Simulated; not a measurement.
# C4H8BrClSi: results and run times by method

C4H8BrClSi (SMILES ClC1CC[SiH](Br)C1) has 15 atoms, and is taken here as neutral and with spin multiplicity 1. A run at the CCSD(T)/def2-SVP level (164 basis functions) took 67 s, on 4 threads of an Arm Neoverse V1.

Neighbour distances include: Si–Br 2.24 Å, C–Cl 1.80 Å, Si–C 1.89 Å, C–C 1.52 to 1.54 Å. Single points, computed with an electronic-structure code. Each one ran with 4 threads of an Arm Neoverse V1.
- MP2 (def2-TZVPP, 368 functions; 23 frozen orbitals): 16 s; energy −3478.39304 hartree, correlation energy −1.26593 hartree
- CCSD(T) (def2-SVP, 164 functions; 23 frozen orbitals): 67 s; energy −3477.49658 hartree, correlation energy −1.11831 hartree

No ratio is drawn from the two times, since the runs differ in settings.

Another geometry was used too. Neighbour distances include: Si–Br 2.22 Å, C–Cl 1.79 Å, Si–C 1.90 Å, C–C 1.52 to 1.53 Å. Single point, run with an electronic-structure code. Settings: def2-SVP (164 functions); no search from other starts. r²SCAN-D4 took 3.3 s on 4 threads of an Arm Neoverse V1. Result: energy −3480.34002 hartree.

The CCSD(T)/def2-SVP run was launched with `dft run input.yaml --threads 4 --pin off --max-ram 7830MiB --events-out events.jsonl --progress --plain --runs-dir runs`.

Times are wall-clock times, each measured once on a shared host, where other jobs can slow it. The program was a development build of December 2026, and later builds may differ in speed. Unless noted, its times include a search for a lower state from other starts. The results hold for the settings shown, and need not be converged.
